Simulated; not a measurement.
# Timings for Ca10H4O12: PBE and PBE0

Ca10H4O12 has 26 atoms, and is taken here as neutral and with spin multiplicity 3, which need not be its ground state. A run at the PBE0-D4/def2-TZVP level (756 basis functions) needed 30 s, on one NVIDIA H100 GPU and 2 threads of an AMD EPYC 7R13 (Zen 3). Every run below took under a minute.

Neighbour distances: Ca–Ca 3.16 to 3.59 Å, Ca–O 2.11 to 2.89 Å, O–H 0.97 Å. Single points, computed with an electronic-structure code. Settings: def2-TZVP (756 functions); unrestricted; no search from other starts; density fitting. Each one ran with one NVIDIA H100 GPU and 2 threads of an AMD EPYC 7R13 (Zen 3).
- PBE-D4 (started from an earlier run): 22 s; energy −7679.73530 hartree
- PBE0-D4: 30 s; energy −7680.08430 hartree

No ratio is drawn from the two times, since the runs differ in settings.

The PBE0-D4 run was launched with `dft run in.yaml --threads 2 --pin off --events-out ev --progress --plain --max-ram 32768MiB --backend cuda --devices 0, --max-vram 18GiB`.

Times are wall-clock times, each measured once on a host shared with other jobs, which makes it rough. Other jobs may have used the GPU too. The program was a development build of December 2026, and later builds may differ in speed. The results hold for the settings shown, and need not be converged.
